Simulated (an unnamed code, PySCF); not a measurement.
# W6 at 9 levels of theory: results, times and hardware

W6 has 6 atoms, and is taken here as neutral and with spin multiplicity 3, which need not be its ground state. A run at the MP2/def2-TZVP level (240 basis functions) took 27 s in the unnamed code, on 4 threads of an Intel Xeon 6975P-C (Granite Rapids), building on an earlier run.

Neighbour distances: W–W 2.37 to 3.57 Å. Single points, run with the unnamed code. Settings: def2-TZVP (240 functions); unrestricted; no search from other starts; core potential; started from an earlier run. Each run used 4 threads of an Intel Xeon 6975P-C (Granite Rapids).

| Method | Energy (hartree) | Correlation energy (hartree) | Wall time | Notes |
| --- | --- | --- | --- | --- |
| BLYP-D4 | −402.46205 | – | 23 s |  |
| PBE-D4 | −402.81967 | – | 13 s |  |
| B97M-V | −402.40061 | – | 1.9 min |  |
| r²SCAN-D4 | −402.69587 | – | 47 s |  |
| PBE0-D4 | −402.39959 | – | 23 s |  |
| MP2 | −400.42467 | −2.47242 | 27 s | no frozen orbitals |

No ratio to PBE-D4 is drawn for the higher levels, because of a start from an earlier run. ⟨S²⟩ of the unrestricted determinant reaches 8.13, against 2.00 for a pure spin state.

Another geometry was used too. Neighbour distances: W–W 2.52 to 3.62 Å. Single points with forces, computed with PySCF 2.14.0. Settings: W def2-SVP with ECP60 (192 functions); unrestricted; density fitting; started from an earlier run. Each run used 4 threads of an Arm Neoverse V1.

| Method | Energy (hartree) |
| --- | --- |
| BP86 | −403.14361 |
| HF | −397.70788 |
| B3LYP | −402.44861 |

No ratio to BP86 is drawn for B3LYP, because of a start from an earlier run. ⟨S²⟩ of the unrestricted determinant reaches 2.55, against 2.00 for a pure spin state.

The MP2/def2-TZVP run was launched with `dft run in.yaml --threads 4 --pin off --events-out ev --progress --plain --max-ram 4787MiB`.

Each time is the wall time of a single run on a host shared with other jobs, which makes it rough. The times of the unnamed code are those of a development build of December 2026. The results hold for the settings shown, and need not be converged.
